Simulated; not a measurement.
# The cost of calculations on C2H8O4Si2

C2H8O4Si2 (SMILES O[SiH2]OC1CO[SiH2]O1) has 16 atoms, and is taken here as neutral and with spin multiplicity 1. A run at the r²SCAN-D4/def2-SVP level (160 basis functions) needed 2.2 s, on 4 threads of an Arm Neoverse V1. Every run below took under ten seconds.

Neighbour distances include: Si–O 1.62 to 1.65 Å, C–O 1.37 to 1.40 Å, C–C 1.54 Å, Si–H 1.45 to 1.46 Å. Single points, run with an electronic-structure code. Each one ran with 4 threads of an Arm Neoverse V1.

| Method | Basis | Energy (hartree) | Wall time | Notes |
| --- | --- | --- | --- | --- |
| r²SCAN-D4 | def2-SVP (160 functions) | −960.31657 | 2.2 s | no search from other starts |
| HF | STO-3G (56 functions) | −946.13797 | 0.26 s |  |

No ratio is drawn from the two times, since the runs differ in settings.

The r²SCAN-D4/def2-SVP run was launched with `dft run input.yaml --threads 4 --pin off --max-ram 7830MiB --events-out events.jsonl --progress --plain --runs-dir runs`.

Each time is the wall time of a single run on a shared host, where other jobs can slow it. The times of the program are those of a development build of December 2026. Unless noted, its times include a search for a lower state from other starts. Results belong to these settings; their convergence is not shown here.
